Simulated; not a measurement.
# How long does CCSD(T) take for C2H9NSi2?

C2H9NSi2 (SMILES NC1C[SiH2][SiH2]1) has 14 atoms, and is taken here as neutral and with spin multiplicity 1. A run at the CCSD(T)/def2-TZVPP level (303 basis functions) finished in 14 min, on 4 threads of an Arm Neoverse V1.

Neighbour distances include: Si–Si 2.32 Å, Si–C 1.91 to 1.92 Å, C–N 1.45 Å, C–C 1.56 Å. Single points, computed with an electronic-structure code. Each one ran with 4 threads of an Arm Neoverse V1.

| Method | Basis | Energy (hartree) | Correlation energy (hartree) | HOMO–LUMO gap (eV) | Dipole (D) | Wall time | Notes |
| --- | --- | --- | --- | --- | --- | --- | --- |
| PBE-D4 | def2-TZVPP (303 functions) | −714.93613 | – | 4.70 | 1.40 | 3.7 s | also forces |
| r²SCAN-D4 | def2-TZVPP (303 functions) | −715.27355 | – | 5.33 | 1.39 | 7.5 s | also forces |
| B3LYP-D4 | def2-TZVPP (303 functions) | −715.47231 | – | 6.42 | 1.31 | 7.5 s | also forces |
| PBE0-D4 | def2-TZVPP (303 functions) | −715.01144 | – | 6.88 | – | 4.6 s |  |
| ωB97X-V | def2-TZVPP (303 functions) | −715.27745 | – | 11.19 | – | 12 s |  |
| B2PLYP | def2-TZVPP (303 functions) | −715.03734 | – | – | – | 8.5 s | 13 frozen orbitals |
| MP2 | def2-QZVPP (581 functions) | −714.21018 | −0.86107 | – | – | 39 s | 13 frozen orbitals |
| CCSD(T) | def2-TZVPP (303 functions) | −714.22688 | −0.90176 | – | – | 14 min | 13 frozen orbitals |

With matching settings and hardware, r²SCAN-D4/def2-TZVPP took about 2.1 times as long as PBE-D4/def2-TZVPP, and B3LYP-D4/def2-TZVPP about 2.1 times. No ratio to PBE-D4/def2-TZVPP is drawn for the other higher levels, since the runs differ in settings.

The CCSD(T)/def2-TZVPP run was launched with `dft run in.yaml --threads 4 --pin off --events-out ev --progress --plain --max-ram 10444MiB`.

Each time is the wall time of a single run on a shared host, where other jobs can slow it. The program was a development build of December 2026, and later builds may differ in speed. Unless noted, its times include a search for a lower state from other starts. The results hold for the settings shown, and need not be converged.
